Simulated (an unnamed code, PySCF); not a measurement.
# The cost of calculations on BHSCl

BHSCl has 4 atoms, and is taken here with a charge of +1 and with spin multiplicity 1. A run at the full CI/STO-3G level (24 basis functions) took 9.3 s in the unnamed code, on 1 thread of an Arm Neoverse V1.

Neighbour distances: B–Cl 1.72 Å, B–S 1.77 Å, S–H 1.34 Å. Single points, computed with the unnamed code. Settings: STO-3G (24 functions). Each run used 1 thread of an Arm Neoverse V1.

| Method | Energy (hartree) | Correlation energy (hartree) | Wall time | Notes |
| --- | --- | --- | --- | --- |
| PBE | −873.43615 | – | 1.2 s |  |
| SVWN5 | −870.65237 | – | 0.81 s |  |
| r²SCAN | −873.81991 | – | 2.8 s |  |
| HF | −872.46027 | – | 0.16 s |  |
| B3LYP | −873.84895 | – | 1.2 s |  |
| PBE0 | −873.55576 | – | 1.2 s |  |
| ωB97M-V | −873.93702 | – | 21 s |  |
| B2PLYP | −873.49839 | – | 1.6 s | 11 frozen orbitals |
| MP2 | −872.56164 | −0.10136 | 0.18 s | 11 frozen orbitals |
| RPA@PBE | −872.64821 | −0.21226 | 1.8 s | 11 frozen orbitals |
| CCSD(T) | −872.58877 | −0.12850 | 0.24 s | 11 frozen orbitals |
| CCSDT | −872.59029 | −0.13002 | 0.40 s | 11 frozen orbitals |
| CCSDT(Q) | −872.59021 | −0.12994 | 0.44 s | 11 frozen orbitals |
| CCSDTQ | −872.59009 | −0.12981 | 7.2 s | 11 frozen orbitals |
| full CI | −872.58997 | – | 9.3 s | 11 frozen orbitals |

At the same numerical settings on the same kind of machine, B2PLYP took about 1.3 times as long as PBE, RPA@PBE about 1.5 times and full CI about 7.8 times. No ratio to PBE is drawn for some of the others, because of different settings or a very short run. CCSDTQ lies 1.32 millihartree below CCSD(T).

The geometry is the same as above. Single points, run with PySCF 2.14.0. Settings: STO-3G (24 functions). Each run used 1 thread of an Arm Neoverse V1.

| Method | Energy (hartree) | Correlation energy (hartree) | HOMO–LUMO gap (eV) | Notes |
| --- | --- | --- | --- | --- |
| PBE | −873.43615 | – | 2.29 |  |
| r²SCAN | −873.81989 | – | 2.65 |  |
| B3LYP | −873.84895 | – | 3.94 |  |
| B2PLYP | −873.49839 | – | – | 11 frozen orbitals |
| MP2 | −872.56164 | −0.10136 | – | 11 frozen orbitals |
| CISD | −872.57496 | −0.11469 | – | 11 frozen orbitals |
| CCSD(T) | −872.58877 | −0.12850 | – | 11 frozen orbitals |
| CCSDT(Q) | −872.59021 | −0.12994 | – | 11 frozen orbitals |

CCSDT(Q) lies 1.44 millihartree below CCSD(T).

The full CI run was launched with `dft run run.yaml --threads 1 --pin off --max-ram 2610MiB --events-out events.jsonl --progress --plain --runs-dir runs`.

Times are wall-clock times, each measured once on a shared host, where other jobs can slow it. The times of the unnamed code are those of a development build of December 2026. Unless noted, its times include a search for a lower state from other starts. Results belong to these settings; their convergence is not shown here.
